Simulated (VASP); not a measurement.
# Cs3SBr: results and run times by method

The system is a crystal of composition Cs3SBr. A run at the HSE06 level (5 atoms, 2×2×2 k mesh) needed 2.9 min in VASP, on one NVIDIA H100 GPU and 1 MPI rank on an AMD EPYC 7R13 (Zen 3). Every run below took under five minutes.

Cell: 5 atoms, space group Pm-3m, edges of 6.562 Å, angles of 90°, 56.52 Å³ per atom. Single point with fields on a grid, computed with VASP 6.6.1. Settings: plane waves to 520 eV with PAW (Br, Cs_sv, S); a 2×2×2 k mesh; no spin polarisation. HSE06 (PRECFOCK = Fast) took 2.9 min on one NVIDIA H100 GPU and 1 MPI rank on an AMD EPYC 7R13 (Zen 3). Result: gap 1.83 eV, pressure 0.5 GPa.

The time of HSE06 includes a first step with PBE, which took 22 s.

Another cell: 5 atoms, space group Pm-3m, edges of 6.639 Å, angles of 90°, 58.52 Å³ per atom. Single point with fields on a grid, computed with VASP 6.6.1. Settings: plane waves to 520 eV with PAW (Br, Cs_sv, S); a 4×4×4 k mesh; no spin polarisation. PBE took 3.0 min with 1 MPI rank on an AMD EPYC 9R45 (Zen 5). Result: gap 1.05 eV, pressure 0.1 GPa.

Each step of the HSE06 run was launched with `mpirun -np 1 vasp_std > vasp.out`.

Each time is the wall time of a single run on a shared host, where other jobs can slow it. Other jobs may have used the GPU too. Gaps are read on the k mesh, which can miss the band edges. The results hold for the settings shown, and need not be converged.
